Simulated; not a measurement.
# LaCl3: results and run times by method

The system is a crystal of composition LaCl3. A relaxation of cell and atoms at the r²SCAN+rVV10 level (8 atoms, 6×6×6 k mesh) needed 46 s, on 4 threads of an Arm Neoverse V1.

Starting cell: 8 atoms, space group P6_3/mmc, edges of 6.626, 6.626 and 4.723 Å, angles of 90°, 90° and 120°, 22.45 Å³ per atom. Relaxation of cell and atoms, computed with an electronic-structure code. Settings: plane waves to 500 eV with PAW; a 6×6×6 k mesh; no spin polarisation. r²SCAN+rVV10 took 46 s on 4 threads of an Arm Neoverse V1. Result: relaxed volume 23.03 Å³/atom, gap 3.11 eV.

Starting cell: 8 atoms, space group P6_3/mmc, edges of 6.759, 6.759 and 5.446 Å, angles of 90°, 90° and 120°, 26.93 Å³ per atom. Relaxation of cell and atoms, run with an electronic-structure code. Settings: plane waves to 420 eV with PAW; a 6×6×4 k mesh; no spin polarisation. PBEsol took 26 s on 4 threads of an Arm Neoverse V1. Result: relaxed volume 22.45 Å³/atom, gap 2.67 eV.

The r²SCAN+rVV10 run was launched with `dft run input.yaml --threads 4 --pin off --max-ram 4608MiB --backend cpu --events-out ev --progress --plain --runs-dir out`.

Times are wall-clock times, each measured once on a host shared with other jobs, which makes it rough. The program was a development build of December 2026, and later builds may differ in speed. Gaps are read on the k mesh, which can miss the band edges. The results hold for the settings shown, and need not be converged.
